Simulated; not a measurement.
# C4H3 at 3 levels of theory: results, times and hardware

C4H3 (SMILES [cH+]1c2c1C2) has 7 atoms, and is taken here with a charge of +1 and with spin multiplicity 1. A run at the CCSD(T)/def2-TZVP level (142 basis functions) took 23 s, on 1 thread of an Arm Neoverse V1. Every run below took under a minute.

Neighbour distances: C–C 1.35 to 1.53 Å, C–H 1.09 to 1.10 Å. Single points, computed with an electronic-structure code. Each one ran with 1 thread of an Arm Neoverse V1.
- PBE0 (def2-TZVPD, 175 functions; also forces): 5.4 s; energy −153.61903 hartree, HOMO–LUMO gap 6.65 eV
- CCSD(T) (def2-TZVP, 142 functions; 4 frozen orbitals): 23 s; energy −153.45740 hartree, correlation energy −0.63186 hartree

No cost ratio is given, since the runs differ in settings.

Another geometry was used too. Neighbour distances: C–C 1.37 to 1.58 Å, C–H 1.07 to 1.09 Å. Single point, computed with an electronic-structure code. Settings: def2-SVP (71 functions); no search from other starts. r²SCAN-D4 took 1.7 s on 1 thread of an Arm Neoverse V1. Result: energy −153.54150 hartree.

The CCSD(T)/def2-TZVP run was launched with `dft run input.yaml --threads 1 --pin off --max-ram 2610MiB --events-out events.jsonl --progress --plain --runs-dir runs`.

Times are wall-clock times, each measured once on a host shared with other jobs, which makes it rough. The times of the program are those of a development build of December 2026. Unless noted, its times include a search for a lower state from other starts. Results belong to these settings; their convergence is not shown here.
